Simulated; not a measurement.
# Timings for CH9AlSSi2: PBE, CCSD(T) and more

CH9AlSSi2 (SMILES [CH3][AlH][SiH2]S[SiH3]) has 14 atoms, and is taken here as neutral and with spin multiplicity 1. A run at the CCSD(T)/def2-TZVPP level (325 basis functions) finished in 14 min, on 4 threads of an Arm Neoverse V2.

Neighbour distances include: Si–S 2.10 to 2.19 Å, Al–Si 2.48 Å, Al–C 1.96 Å, Si–H 1.48 to 1.53 Å. Single points, run with an electronic-structure code. Hardware for each run: 4 threads of an Arm Neoverse V2.

| Method | Basis | Energy (hartree) | Correlation energy (hartree) | HOMO–LUMO gap (eV) | Dipole (D) | Wall time | Notes |
| --- | --- | --- | --- | --- | --- | --- | --- |
| PBE-D4 | def2-TZVPP (325 functions) | −1262.56180 | – | 3.82 | 0.81 | 3.6 s | also forces |
| r²SCAN-D4 | def2-TZVPP (325 functions) | −1263.09738 | – | 4.29 | 0.84 | 7.0 s | also forces |
| B3LYP-D4 | def2-TZVPP (325 functions) | −1263.33905 | – | 5.34 | 0.84 | 8.5 s | also forces |
| PBE0-D4 | def2-TZVPP (325 functions) | −1262.68887 | – | 5.66 | – | 5.0 s |  |
| ωB97X-V | def2-TZVPP (325 functions) | −1263.02647 | – | 9.84 | – | 13 s |  |
| B2PLYP | def2-TZVPP (325 functions) | −1262.69151 | – | – | – | 8.5 s | 21 frozen orbitals |
| MP2 | def2-QZVPP (607 functions) | −1261.30807 | −0.74730 | – | – | 33 s | 21 frozen orbitals |
| CCSD(T) | def2-TZVPP (325 functions) | −1261.32873 | −0.80596 | – | – | 14 min | 21 frozen orbitals |

At the same numerical settings on the same kind of machine, r²SCAN-D4/def2-TZVPP took about 1.9 times as long as PBE-D4/def2-TZVPP, and B3LYP-D4/def2-TZVPP about 2.4 times. No ratio to PBE-D4/def2-TZVPP is drawn for the other higher levels, since the runs differ in settings.

The CCSD(T)/def2-TZVPP run was launched with `dft run in.yaml --threads 4 --pin off --events-out ev --progress --plain --max-ram 10444MiB`.

Each time is the wall time of a single run on a shared host, where other jobs can slow it. The times of the program are those of a development build of December 2026. Unless noted, its times include a search for a lower state from other starts. The results hold for the settings shown, and need not be converged.
